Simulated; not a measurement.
# C4H8N2Si at 2 levels of theory: results, times and hardware

C4H8N2Si (SMILES Cc1[nH]cnc1[SiH3]) has 15 atoms, and is taken here as neutral and with spin multiplicity 1. A run at the r²SCAN-D4/def2-SVP level (142 basis functions) finished in 8.4 s, on 2 threads of an Intel Xeon at 2.5 GHz (Skylake/Cascade Lake). Every run below took under ten seconds.

Neighbour distances include: Si–C 1.87 Å, C–N 1.30 to 1.37 Å, C–C 1.37 to 1.49 Å, Si–H 1.46 to 1.47 Å. Single points, computed with an electronic-structure code. Each one ran with 2 threads of an Intel Xeon at 2.5 GHz (Skylake/Cascade Lake).

| Method | Basis | Energy (hartree) | HOMO–LUMO gap (eV) | Wall time | Notes |
| --- | --- | --- | --- | --- | --- |
| r²SCAN-D4 | def2-SVP (142 functions) | −555.76732 | 5.49 | 8.4 s | no search from other starts |
| HF | STO-3G (47 functions) | −547.35773 | – | 1.5 s |  |

No ratio is drawn from the two times, since the runs differ in settings.

The r²SCAN-D4/def2-SVP run was launched with `dft run input.yaml --threads 2 --pin off --max-ram 5220MiB --events-out events.jsonl --progress --plain --runs-dir runs`.

Times are wall-clock times, each measured once on a shared host, where other jobs can slow it. The program was a development build of December 2026, and later builds may differ in speed. Unless noted, its times include a search for a lower state from other starts. The results hold for the settings shown, and need not be converged.
